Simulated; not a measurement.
# The cost of calculations on MnF

MnF has 2 atoms, and is taken here as neutral and with spin multiplicity 7, which need not be its ground state. A run at the CCSDT(Q)/def2-SVP level (45 basis functions) took 71 s, on 1 thread of an AMD EPYC. Every run below took under five minutes.

Neighbour distances: Mn–F 1.79 Å. Single points, computed with an electronic-structure code. Settings: def2-SVP (45 functions); unrestricted. Hardware for each run: 1 thread of an AMD EPYC.

| Method | Energy (hartree) | Correlation energy (hartree) | Dipole (D) | Wall time | Notes |
| --- | --- | --- | --- | --- | --- |
| PBE | −1250.28411 | – | – | 5.5 s |  |
| r²SCAN | −1250.57231 | – | 2.33 | 8.5 s | also forces |
| HF | −1249.09735 | – | – | 3.4 s |  |
| B3LYP | −1250.64644 | – | – | 6.5 s |  |
| PBE0 | −1250.32091 | – | 2.55 | 7.0 s | also forces |
| r²SCANh | −1250.55970 | – | – | 11 s |  |
| PBE-QIDH | −1250.04343 | – | – | 8.0 s | 10 frozen orbitals |
| RPA@PBE | −1249.47444 | −0.42979 | – | 5.5 s | 10 frozen orbitals |
| CCSD(T) | −1249.52293 | −0.42558 | – | 14 s | no frozen orbitals |
| BCCD(T) | −1249.36716 | −0.26982 | – | 8.0 s | 10 frozen orbitals |
| CCSDT(Q) | −1249.36800 | −0.27065 | – | 71 s | 10 frozen orbitals |

No ratio to PBE is drawn for the higher levels, because of different settings or searches for a lower state. A busy host probably lengthened several of these runs.

The CCSDT(Q) run was launched with `dft run in.yaml --threads 1 --pin off --events-out ev --progress --plain --max-ram 2393MiB`.

Times are wall-clock times, each measured once on a host shared with other jobs, which makes it rough. The times of the program are those of a development build of December 2026. Unless noted, its times include a search for a lower state from other starts. Results belong to these settings; their convergence is not shown here.
